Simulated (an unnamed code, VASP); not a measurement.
# Timings for Ga3AlO6: PBE, HSE06 and more

The system is a crystal of composition Ga3AlO6. A run at the HSE06 level (10 atoms, 4×4×4 k mesh) finished in 63 s in the unnamed code, on one NVIDIA H100 GPU and 2 threads of an AMD EPYC 7R13 (Zen 3).

Cell: 10 atoms, space group R3, edges of 5.275 Å, angles of 55.7°, 9.34 Å³ per atom. Single points with forces, stress and bands on a path, run with the unnamed code. Settings: no spin polarisation.

| Method | Basis | k mesh | Gap (eV) | Pressure (GPa) | Largest force (eV/Å) | Wall time | Hardware | Notes |
| --- | --- | --- | --- | --- | --- | --- | --- | --- |
| PBE | PAW, 420 eV | 6×6×6 | 3.48 | 9.0 | 0.130 | 16 s | 2 threads, AMD EPYC 7R13 (Zen 3) |  |
| r²SCAN | PAW, 500 eV | 6×6×6 | 4.20 | 0.0 | 0.004 | 21 s | 2 threads, AMD EPYC 7R13 (Zen 3) |  |
| HSE06 | PAW, 420 eV | 4×4×4 | 5.33 | −0.5 | 0.028 | 63 s | 1 × NVIDIA H100 + 2 threads, AMD EPYC 7R13 (Zen 3) |  |
| PBE0 | PAW, 420 eV | 4×4×4 | 6.06 | −0.6 | 0.026 | 67 s | 1 × NVIDIA H100 + 2 threads, AMD EPYC 7R13 (Zen 3) | also fields on a grid |

No ratio to PBE is drawn for r²SCAN, HSE06 or PBE0, since the runs differ in hardware or settings.

Another cell: 10 atoms, space group R3, edges of 5.283 Å, angles of 55.8°, 9.41 Å³ per atom. Single points with forces and stress, computed with VASP 6.6.1. Settings: plane waves to 520 eV with PAW (Al, Ga_d, O); no spin polarisation.

| Method | k mesh | Gap (eV) | Pressure (GPa) | Largest force (eV/Å) | Notes |
| --- | --- | --- | --- | --- | --- |
| PBEsol | 6×6×6 | 3.32 | 0.5 | 0.034 |  |
| r²SCAN | 6×6×6 | 4.11 | −0.4 | 0.113 | also fields on a grid |
| HSE06 | 3×3×3 | 5.27 | −1.3 | 0.077 | PRECFOCK = Fast; also fields on a grid |

The gap is 0.79 eV wider with r²SCAN than with PBEsol.

Starting cell: 10 atoms, space group R3, edges of 5.343 Å, angles of 55.7°, 9.72 Å³ per atom. Relaxations of cell and atoms, run with the unnamed code. Settings: a 6×6×6 k mesh; no spin polarisation. Hardware for each run: 2 threads of an AMD EPYC 7R13 (Zen 3).

| Method | Basis | Relaxed volume (Å³/atom) | Gap (eV) | Wall time | Notes |
| --- | --- | --- | --- | --- | --- |
| PBEsol | PAW, 420 eV | 9.41 | 3.32 | 72 s | also fields on a grid |
| r²SCAN | PAW, 500 eV | 9.34 | 4.20 | 98 s |  |

No cost ratio is given, since the runs differ in settings.

The r²SCAN (unnamed code, relaxation) run was launched with `dft run input.yaml --threads 2 --pin off --max-ram 29491MiB --backend cpu --events-out ev --progress --plain --runs-dir out`.

Each time is the wall time of a single run on a host shared with other jobs, which makes it rough. Other jobs may have used the GPU too. The times of the unnamed code are those of a development build of December 2026. Gaps are read on the k mesh, which can miss the band edges. The results hold for the settings shown, and need not be converged.
